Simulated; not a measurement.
# Timings for C8H10: LDA, CCSD(T) and more

C8H10 (SMILES Cc1cccc(C)c1) has 18 atoms, and is taken here as neutral and with spin multiplicity 1. A run at the CCSD(T)/def2-TZVPP level (388 basis functions) finished in 18 s, on one NVIDIA H100 GPU and 2 threads of an AMD EPYC 7R13 (Zen 3). Every run below took under a minute.

Neighbour distances: C–C 1.39 to 1.50 Å, C–H 1.08 to 1.09 Å. Single points, computed with an electronic-structure code. Hardware for each run: one NVIDIA H100 GPU and 2 threads of an AMD EPYC 7R13 (Zen 3).

| Method | Basis | Energy (hartree) | Correlation energy (hartree) | HOMO–LUMO gap (eV) | Dipole (D) | Wall time | Notes |
| --- | --- | --- | --- | --- | --- | --- | --- |
| LDA | def2-TZVPP (388 functions) | −308.09186 | – | 4.75 | – | 7.0 s |  |
| revPBE-D4 | def2-TZVPP (388 functions) | −310.95671 | – | 4.84 | – | 7.0 s |  |
| B97M-V | def2-TZVPP (388 functions) | −311.01427 | – | 5.19 | – | 5.5 s |  |
| r²SCAN-D4 | def2-TZVPP (388 functions) | −310.80956 | – | 5.16 | 0.39 | 5.5 s | also forces |
| HSE06-D4 | def2-TZVPP (388 functions) | −310.60749 | – | 5.91 | – | 4.8 s |  |
| PBE0-D4 | def2-TZVPP (388 functions) | −310.62708 | – | 6.68 | – | 4.3 s |  |
| r²SCANh-D4 | def2-TZVPP (388 functions) | −310.79733 | – | 5.86 | – | 5.5 s |  |
| B2PLYP | def2-TZVPP (388 functions) | −310.70703 | – | – | – | 4.2 s | 8 frozen orbitals |
| MP2 | def2-QZVPP (756 functions) | −310.28209 | −1.38104 | – | – | 8.0 s | 8 frozen orbitals |
| RPA@PBE | def2-TZVPP (388 functions) | −310.91808 | −2.09774 | – | – | 6.5 s | 8 frozen orbitals |
| CCSD(T) | def2-TZVPP (388 functions) | −310.29733 | −1.40950 | – | – | 18 s | 8 frozen orbitals |

No ratio to LDA/def2-TZVPP is drawn for the higher levels, because of different settings or a GPU on a shared host.

The CCSD(T)/def2-TZVPP run was launched with `dft run in.yaml --threads 2 --pin off --events-out ev --progress --plain --max-ram 32768MiB --backend cuda --devices 0, --max-vram 18GiB`.

Times are wall-clock times, each measured once on a shared host, where other jobs can slow it. Other jobs may have used the GPU too. The program was a development build of December 2026, and later builds may differ in speed. Unless noted, its times include a search for a lower state from other starts. The results hold for the settings shown, and need not be converged.
